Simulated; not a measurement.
# NaGePNH5: results and run times by method

NaGePNH5 has 9 atoms, and is taken here as neutral and with spin multiplicity 1. A run at the r²SCAN-D4/def2-SVP level (104 basis functions) needed 4.2 s, on 2 threads of an Intel Xeon at 2.5 GHz (Skylake/Cascade Lake).

Neighbour distances include: Na–Ge 2.82 Å, Ge–N 1.95 Å, P–N 1.69 Å, Na–N 2.71 Å. Single points, computed with an electronic-structure code. Each one ran with 2 threads of an Intel Xeon at 2.5 GHz (Skylake/Cascade Lake).

| Method | Basis | Energy (hartree) | Wall time | Notes |
| --- | --- | --- | --- | --- |
| r²SCAN-D4 | def2-SVP (104 functions) | −2637.81842 | 4.2 s | no search from other starts |
| HF | STO-3G (46 functions) | −2605.07721 | 0.63 s |  |

No ratio is drawn from the two times, since the runs differ in settings.

The r²SCAN-D4/def2-SVP run was launched with `dft run input.yaml --threads 2 --pin off --max-ram 4350MiB --events-out events.jsonl --progress --plain --runs-dir runs`.

Each time is the wall time of a single run on a shared host, where other jobs can slow it. The times of the program are those of a development build of December 2026. Unless noted, its times include a search for a lower state from other starts. Results belong to these settings; their convergence is not shown here.
